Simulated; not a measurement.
# HOBr: results and run times by method

HOBr (SMILES OBr) has 3 atoms, and is taken here as neutral and with spin multiplicity 1. A run at the CCSD(T)/def2-QZVPP level (166 basis functions) took 25 s, on 2 threads of a virtual AMD Turin (Zen 5). Every run below took under a minute.

Neighbour distances: O–Br 1.82 Å, O–H 0.96 Å. Single points, run with an electronic-structure code. Hardware for each run: 2 threads of a virtual AMD Turin (Zen 5).

| Method | Basis | Energy (hartree) | Correlation energy (hartree) | Wall time | Notes |
| --- | --- | --- | --- | --- | --- |
| LDA | def2-TZVPP | −2645.86344 | – | 0.69 s |  |
| PBE-D4 | def2-TZVPP | −2649.50334 | – | 1.0 s |  |
| r²SCAN-D4 | def2-TZVPP | −2649.90927 | – | 1.5 s |  |
| B3LYP-D4 | def2-TZVPP | −2649.99470 | – | 1.1 s |  |
| PBE0-D4 | def2-SVP (51 functions) | −2649.17021 | – | 0.92 s |  |
| ωB97M-V | def2-TZVPP | −2649.79553 | – | 2.5 s |  |
| B2PLYP | def2-TZVPP | −2649.53183 | – | 1.8 s | 10 frozen orbitals |
| CCSD(T) | def2-TZVPP | −2648.38582 | −0.55119 | 3.8 s | 10 frozen orbitals |
| CCSD(T) | def2-QZVPP (166 functions) | −2648.75777 | −0.86926 | 25 s | 10 frozen orbitals |

At the same numerical settings on the same kind of machine, ωB97M-V/def2-TZVPP took about 2.5 times as long as PBE-D4/def2-TZVPP, B2PLYP/def2-TZVPP about 1.8 times and CCSD(T)/def2-TZVPP about 3.8 times. No ratio to PBE-D4/def2-TZVPP is drawn for PBE0-D4/def2-SVP or CCSD(T)/def2-QZVPP, since the runs differ in settings.

The CCSD(T)/def2-QZVPP run was launched with `dft run input.yaml --threads 2 --pin off --max-ram 5120MiB --backend cpu --events-out ev --progress --plain --runs-dir out`.

Each time is the wall time of a single run on a host shared with other jobs, which makes it rough. The times of the program are those of a development build of December 2026. Unless noted, its times include a search for a lower state from other starts. The results hold for the settings shown, and need not be converged.
